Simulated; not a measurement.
# Pt2H4: results and run times by method

Pt2H4 has 6 atoms, and is taken here as neutral and with spin multiplicity 1. A run at the CCSD(T)/def2-TZVPP level (168 basis functions) finished in 56 s, on 4 threads of an Arm Neoverse V2, building on an earlier run. Every run below took under a minute.

Neighbour distances: Pt–Pt 2.59 Å, Pt–H 1.52 to 1.54 Å. Single points, run with an electronic-structure code. Settings: no search from other starts; core potential. Hardware for each run: 4 threads of an Arm Neoverse V2.

| Method | Basis | Energy (hartree) | Correlation energy (hartree) | HOMO–LUMO gap (eV) | Dipole (D) | Wall time | Notes |
| --- | --- | --- | --- | --- | --- | --- | --- |
| PBE-D4 | def2-TZVP (104 functions) | −241.19128 | – | 2.34 | – | 0.70 s | started from an earlier run |
| revPBE-D4 | def2-TZVP (104 functions) | −241.29161 | – | 2.38 | – | 0.75 s | started from an earlier run |
| r²SCAN-D4 | def2-TZVP (104 functions) | −241.20387 | – | 2.73 | – | 1.4 s | started from an earlier run |
| HF | def2-TZVP (104 functions) | −239.09922 | – | 9.92 | 0.01 | 0.55 s | started from an earlier run; also forces |
| BHLYP-D4 | def2-TZVP (104 functions) | −240.76597 | – | 6.13 | – | 0.90 s | started from an earlier run |
| PBE0 | def2-mTZVPP (92 functions) | −241.03725 | – | – | – | 0.50 s |  |
| ωB97M-V | def2-TZVP (104 functions) | −240.86198 | – | 8.18 | – | 3.5 s | started from an earlier run |
| MP2 | def2-TZVP (104 functions) | −240.08776 | −0.98854 | – | – | 0.50 s | no frozen orbitals; started from an earlier run |
| RPA@PBE | def2-TZVP (104 functions) | −240.34032 | −1.30114 | – | – | 1.4 s | no frozen orbitals; started from an earlier run |
| CCSD(T) | def2-TZVPD (122 functions) | −240.06181 | −0.96132 | – | – | 17 s | no frozen orbitals; started from an earlier run |
| CCSD(T) | def2-TZVPP (168 functions) | −240.41628 | −1.31063 | – | – | 56 s | no frozen orbitals; started from an earlier run |

No ratio to PBE-D4/def2-TZVP is drawn for the higher levels, because of different settings or a start from an earlier run.

The CCSD(T)/def2-TZVPP run was launched with `dft run in.yaml --threads 4 --pin off --events-out ev --progress --plain --max-ram 3916MiB`.

Times are wall-clock times, each measured once on a host shared with other jobs, which makes it rough. The times of the program are those of a development build of December 2026. The results hold for the settings shown, and need not be converged.
